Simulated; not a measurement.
# NaBH2Se at 6 levels of theory: results, times and hardware

NaBH2Se has 5 atoms, and is taken here as neutral and with spin multiplicity 1. A run at the CCSD(T)/def2-TZVPP level (139 basis functions) needed 23 s, on 2 threads of an Arm Neoverse V2. Every run below took under a minute.

Neighbour distances: B–Se 1.92 Å, Na–B 2.46 Å, Se–H 1.48 Å, B–H 1.21 Å. Single points, computed with an electronic-structure code. Settings: def2-TZVPP (139 functions). Each run used 2 threads of an Arm Neoverse V2.

| Method | Energy (hartree) | Correlation energy (hartree) | HOMO–LUMO gap (eV) | Wall time | Notes |
| --- | --- | --- | --- | --- | --- |
| PBE-D4 | −2589.35940 | – | – | 1.3 s |  |
| r²SCAN-D4 | −2589.81497 | – | – | 3.4 s |  |
| B3LYP-D4 | −2589.93919 | – | – | 2.3 s |  |
| PBE0-D4 | −2589.45513 | – | 3.37 | 2.0 s |  |
| ωB97M-V | −2589.70722 | – | – | 7.0 s |  |
| CCSD(T) | −2588.12003 | −0.59995 | – | 23 s | 11 frozen orbitals |

On like hardware and at like settings, r²SCAN-D4 took about 2.6 times as long as PBE-D4, ωB97M-V about 5.4 times and CCSD(T) about 17 times.

Neighbour distances at the start: B–Se 1.90 Å, Na–B 2.35 Å, Se–H 1.47 Å, B–H 1.19 Å. Geometry optimisations, run with an electronic-structure code.

| Method | Basis | Energy (hartree) | Dipole (D) | Wall time | Hardware | Notes |
| --- | --- | --- | --- | --- | --- | --- |
| r²SCAN-D4 | def2-mTZVP (75 functions) | −2589.80414 | 7.01 | 28 s | 2 threads, Arm Neoverse V2 | unrestricted |
| PBE0-D4 | def2-TZVP (123 functions) | −2589.45447 | 6.72 | 32 s | 2 threads, Arm Neoverse N1 |  |

No cost ratio is given, since the runs differ in hardware and settings.

The CCSD(T)/def2-TZVPP run was launched with `dft run in.yaml --threads 2 --pin off --events-out ev --progress --plain --max-ram 4352MiB`.

Times are wall-clock times, each measured once on a shared host, where other jobs can slow it. The program was a development build of December 2026, and later builds may differ in speed. Unless noted, its times include a search for a lower state from other starts. Results belong to these settings; their convergence is not shown here.
